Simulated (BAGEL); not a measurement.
# How long does B3LYP take for C2H4F2S?

C2H4F2S has 9 atoms, and is taken here with a charge of +2 and with spin multiplicity 1. A run at the B3LYP/cc-pVDZ level (94 basis functions) needed 21 s in BAGEL, on 1 thread of an Intel Xeon Platinum 8259CL (Cascade Lake). Every run below took under a minute.

Neighbour distances: C–S 1.83 Å, C–F 1.33 Å, C–H 1.10 Å. Single points, run with BAGEL 1.2.2. Settings: cc-pVDZ (94 functions); density fitting with qzvpp-jkfit. Hardware for each run: 1 thread of an Intel Xeon Platinum 8259CL (Cascade Lake).

| Method | Energy (hartree) | HOMO–LUMO gap (eV) | Wall time |
| --- | --- | --- | --- |
| HF | −673.46882 | 9.70 | 2.8 s |
| B3LYP | −675.51012 | 2.34 | 21 s |
| PBE0 | −675.07111 | 2.72 | 19 s |

No ratio to HF is drawn for B3LYP or PBE0, because of a very short run.

The B3LYP run was launched with `BAGEL_NUM_THREADS=1 BAGEL job.json > job.out`.

Times are wall-clock times, each measured once on a shared host, where other jobs can slow it. The results hold for the settings shown, and need not be converged.
